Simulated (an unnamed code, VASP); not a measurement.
# How long does r²SCAN take for Os2Ga4?

The system is a supercell of composition Os2Ga4. A relaxation of cell and atoms at the r²SCAN level (6 atoms, 5×4×5 k mesh) needed 13 min in the unnamed code, on 2 threads of an Arm Neoverse V2, building on an earlier run.

Starting cell: 6 atoms, edges of 4.647, 4.905 and 4.664 Å, angles of 103.2°, 60.5° and 118.4°, 13.57 Å³ per atom. Relaxation of cell and atoms, run with the unnamed code. Further output: DOS, populations and fields on a grid. Settings: plane waves to 500 eV with PAW; a 5×4×5 k mesh; spin-polarised; started from an earlier run. r²SCAN took 13 min on 2 threads of an Arm Neoverse V2. Result: relaxed volume 15.77 Å³/atom, no gap.

Another structure of this composition: 6 atoms, edges of 4.685, 4.719 and 4.535 Å, angles of 102.2°, 60.9° and 118.3°, 12.86 Å³ per atom. Single point with forces, stress and fields on a grid, computed with VASP 6.6.1. Settings: plane waves to 520 eV with PAW (Ga_d, Os); a 4×4×4 k mesh; no spin polarisation; PBE. Result: no gap, pressure 45.1 GPa, largest force 2.907 eV/Å.

The forces show that the atoms are well away from equilibrium.

The r²SCAN run was launched with `dft run input.yaml --threads 2 --pin off --max-ram 4096MiB --backend cpu --events-out ev --progress --plain --runs-dir out`.

Each time is the wall time of a single run on a shared host, where other jobs can slow it. The times of the unnamed code are those of a development build of December 2026. Results belong to these settings; their convergence is not shown here.
